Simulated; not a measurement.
# Ga12As12H32: results and run times by method

Ga12As12H32 has 56 atoms, and is taken here with a charge of −1 and with spin multiplicity 2. A run at the PBE0-D4/def2-SVP level (928 basis functions) took 32 s, on one NVIDIA H100 GPU and 11 threads of an AMD EPYC 7R13 (Zen 3). Every run below took under a minute.

Neighbour distances: Ga–As 2.43 to 2.55 Å, As–H 1.53 Å, Ga–H 1.57 to 1.59 Å. Single points, run with an electronic-structure code. Settings: def2-SVP (928 functions); unrestricted; no search from other starts; density fitting. Each run used one NVIDIA H100 GPU and 11 threads of an AMD EPYC 7R13 (Zen 3).

| Method | Energy (hartree) | Wall time | Notes |
| --- | --- | --- | --- |
| PBE-D4 | −49934.95475 | 11 s | started from an earlier run |
| PBE0-D4 | −49936.26800 | 32 s |  |
| r²SCANh-D4 | −49942.16461 | 39 s | started from an earlier run |

No ratio to PBE-D4 is drawn for PBE0-D4 or r²SCANh-D4, because of different settings or a start from an earlier run. The highest filled level lies above zero in at least one run, where the extra charge is then held only by the finite basis.

The PBE0-D4 run was launched with `dft run in.yaml --threads 11 --pin off --events-out ev --progress --plain --max-ram 110592MiB --backend cuda --devices 0, --max-vram 75GiB`.

Each time is the wall time of a single run on a host shared with other jobs, which makes it rough. The times of the program are those of a development build of December 2026. Results belong to these settings; their convergence is not shown here.
